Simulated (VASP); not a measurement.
# SrErH2: results and run times by method

The system is a crystal of composition SrErH2. A run at the r²SCAN level (4 atoms, 5×5×5 k mesh) finished in 22 min in VASP, with 1 MPI rank on an Intel Xeon.

Cell: 4 atoms, space group P4/mmm, edges of 4.434 Å, angles of 90°, 21.80 Å³ per atom. Single points with forces and stress, computed with VASP 6.6.1. Settings: a 5×5×5 k mesh; no spin polarisation. Each run used 1 MPI rank on an Intel Xeon.

| Method | Basis | Gap (eV) | Pressure (GPa) | Wall time | Notes |
| --- | --- | --- | --- | --- | --- |
| PBE | PAW (Er, H, Sr_sv), 600 eV | none | −0.9 | 9.0 min | also fields on a grid |
| r²SCAN | PAW (Er, H, Sr_sv), 800 eV | none | −1.4 | 22 min |  |

No ratio is drawn from the two times, since the runs differ in settings. The time of r²SCAN includes a first step with PBE, which took 13 min.

Each step of the r²SCAN run was launched with `mpirun -np 1 vasp_std > vasp.out`.

Each time is the wall time of a single run on a shared host, where other jobs can slow it. The results hold for the settings shown, and need not be converged.
